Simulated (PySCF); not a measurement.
# C6H3F3O: results and run times by method

C6H3F3O (SMILES C#CC(=O)C(=C)C(F)(F)F) has 13 atoms, and is taken here as neutral and with spin multiplicity 1. A TDDFT calculation at the PBE0/def2-SVPD level (236 basis functions) needed 43 s in PySCF, on 1 thread of an Arm Neoverse V1. Every run below took under a minute.

Neighbour distances: C–F 1.34 Å, C–O 1.21 Å, C–C 1.20 to 1.51 Å, C–H 1.05 to 1.08 Å. TDDFT calculations with polarisability, computed with PySCF 2.14.0 (with in-house routines). Settings: def2-SVPD (236 functions); density fitting. Each run used 1 thread of an Arm Neoverse V1.
- OPBE (3 singlets; continuum solvent, chloroform): 27 s; lowest singlet excitation 3.25 eV, HOMO–LUMO gap 3.08 eV
- PBE0 (6 singlets and 2 triplets): 43 s; lowest singlet excitation 3.55 eV, HOMO–LUMO gap 5.52 eV

No ratio is drawn from the two times, since the runs differ in settings.

Times are wall-clock times, each measured once on a shared host, where other jobs can slow it. The results hold for the settings shown, and need not be converged.
